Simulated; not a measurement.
# How long does CCSD(T) take for MoN4H6?

MoN4H6 (SMILES [NH]=[Mo](=[NH])([NH2])[NH2]) has 11 atoms, and is taken here as neutral and with spin multiplicity 1. A run at the CCSD(T)/def2-TZVPP level (264 basis functions) needed 3.5 min, on 4 threads of an Intel Xeon Platinum 8488C (Sapphire Rapids).

Neighbour distances: Mo–N 1.73 to 1.95 Å, N–H 1.01 Å. Single points, run with an electronic-structure code. Settings: core potential. Each run used 4 threads of an Intel Xeon Platinum 8488C (Sapphire Rapids).

| Method | Basis | Energy (hartree) | Correlation energy (hartree) | HOMO–LUMO gap (eV) | Dipole (D) | Wall time | Notes |
| --- | --- | --- | --- | --- | --- | --- | --- |
| LDA | def2-TZVPP (264 functions) | −289.12018 | – | 3.76 | – | 1.1 s |  |
| revPBE-D4 | def2-TZVPP (264 functions) | −291.05619 | – | 3.75 | – | 1.7 s |  |
| B97M-V | def2-TZVPP (264 functions) | −290.98534 | – | 4.22 | – | 5.5 s |  |
| r²SCAN-D4 | def2-TZVPP (264 functions) | −290.94765 | – | 4.12 | 0.08 | 3.3 s | also forces |
| HSE06-D4 | def2-TZVPP (264 functions) | −290.73792 | – | 5.06 | – | 2.7 s |  |
| PBE0-D4 | def2-TZVPP (264 functions) | −290.74988 | – | 5.84 | – | 2.4 s |  |
| ωB97X-V | def2-TZVPP (264 functions) | −290.88396 | – | 10.29 | – | 6.0 s |  |
| B2PLYP | def2-TZVPP (264 functions) | −290.77136 | – | – | – | 5.5 s | 4 frozen orbitals |
| MP2 | def2-QZVPP (489 functions) | −290.52173 | −1.58678 | – | – | 19 s | 4 frozen orbitals |
| RPA@PBE | def2-TZVPP (264 functions) | −290.97716 | −2.13303 | – | – | 5.5 s | 4 frozen orbitals |
| CCSD(T) | def2-TZVPP (264 functions) | −290.42320 | −1.50429 | – | – | 3.5 min | 4 frozen orbitals |

At the same numerical settings on the same kind of machine, B2PLYP/def2-TZVPP took about 4.8 times as long as LDA/def2-TZVPP, RPA@PBE/def2-TZVPP about 4.8 times and CCSD(T)/def2-TZVPP about 180 times. No ratio to LDA/def2-TZVPP is drawn for r²SCAN-D4/def2-TZVPP or MP2/def2-QZVPP, since the runs differ in settings.

Neighbour distances at the start: Mo–N 1.74 to 1.94 Å, N–H 1.02 Å. Geometry optimisations, computed with an electronic-structure code. Settings: def2-SVP (117 functions); no search from other starts; core potential.

| Method | Energy (hartree) | HOMO–LUMO gap (eV) | Dipole (D) | Wall time | Hardware |
| --- | --- | --- | --- | --- | --- |
| r²SCAN-D4 | −290.65240 | 4.03 | 0.19 | 13 s | 4 threads, Arm Neoverse V2 |
| B3LYP-D4 | −290.76233 | 5.33 | 0.10 | 21 s | 2 threads, Intel Xeon 6975P-C (Granite Rapids) |

No cost ratio is given, since the runs differ in hardware.

The CCSD(T)/def2-TZVPP run was launched with `dft run in.yaml --threads 4 --pin off --events-out ev --progress --plain --max-ram 10444MiB`.

Times are wall-clock times, each measured once on a host shared with other jobs, which makes it rough. The times of the program are those of a development build of December 2026. Unless noted, its times include a search for a lower state from other starts. Results belong to these settings; their convergence is not shown here.
